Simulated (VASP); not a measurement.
# C9O: results and run times by method

The system is a slab of composition C9O. A run at the r²SCAN-D3(BJ) level (10 atoms, 6×6×1 k mesh) took 17 min in VASP, with 1 MPI rank on an AMD EPYC (Zen 5).

Cell: 10 atoms, edges of 4.931, 4.931 and 18.000 Å, angles of 90°, 90° and 120°. Single points with forces and stress, run with VASP 6.6.1. Settings: a 6×6×1 k mesh; no spin polarisation.
- PBE-D3(BJ) (plane waves to 520 eV with PAW (C, O)): 5.8 min with 1 MPI rank on an Intel Xeon; no gap, largest force 3.868 eV/Å
- r²SCAN-D3(BJ) (plane waves to 580 eV with PAW (C, O); also fields on a grid): 17 min with 1 MPI rank on an AMD EPYC (Zen 5); no gap, largest force 4.988 eV/Å

No ratio is drawn from the two times, since the runs differ in hardware and settings. The forces show that the atoms are well away from equilibrium. The time of r²SCAN-D3(BJ) includes a first step with PBE, which took 4.7 min.

Each step of the r²SCAN-D3(BJ) run was launched with `mpirun -np 1 vasp_std > vasp.out`.

Each time is the wall time of a single run on a shared host, where other jobs can slow it. The results hold for the settings shown, and need not be converged.
